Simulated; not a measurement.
# The cost of calculations on SiH3O

SiH3O has 5 atoms, and is taken here with a charge of +1 and with spin multiplicity 1. A run at the CCSD(T)/def2-TZVPP level (115 basis functions) needed 2.3 s, on 2 threads of an Arm Neoverse V2.

Neighbour distances: Si–O 1.86 Å, Si–H 1.51 Å, O–H 0.97 Å. Single points, computed with an electronic-structure code. Settings: def2-TZVPP (115 functions). Each one ran with 2 threads of an Arm Neoverse V2.
- PBE-D4: 0.65 s; energy −366.01054 hartree
- r²SCAN-D4: 1.1 s; energy −366.16919 hartree
- B3LYP-D4: 0.75 s; energy −366.27039 hartree
- PBE0-D4: 0.65 s; energy −366.03702 hartree, HOMO–LUMO gap 4.86 eV
- ωB97M-V: 2.3 s; energy −366.19954 hartree
- CCSD(T) (6 frozen orbitals): 2.3 s; energy −365.67065 hartree, correlation energy −0.37527 hartree

On like hardware and at like settings, ωB97M-V took about 2.0 times as long as r²SCAN-D4, and CCSD(T) about 2.0 times. No ratio to r²SCAN-D4 is drawn for B3LYP-D4 or PBE0-D4, because of a very short run.

The CCSD(T) run was launched with `dft run in.yaml --threads 2 --pin off --events-out ev --progress --plain --max-ram 4352MiB`.

Each time is the wall time of a single run on a shared host, where other jobs can slow it. The times of the program are those of a development build of December 2026. Unless noted, its times include a search for a lower state from other starts. Results belong to these settings; their convergence is not shown here.
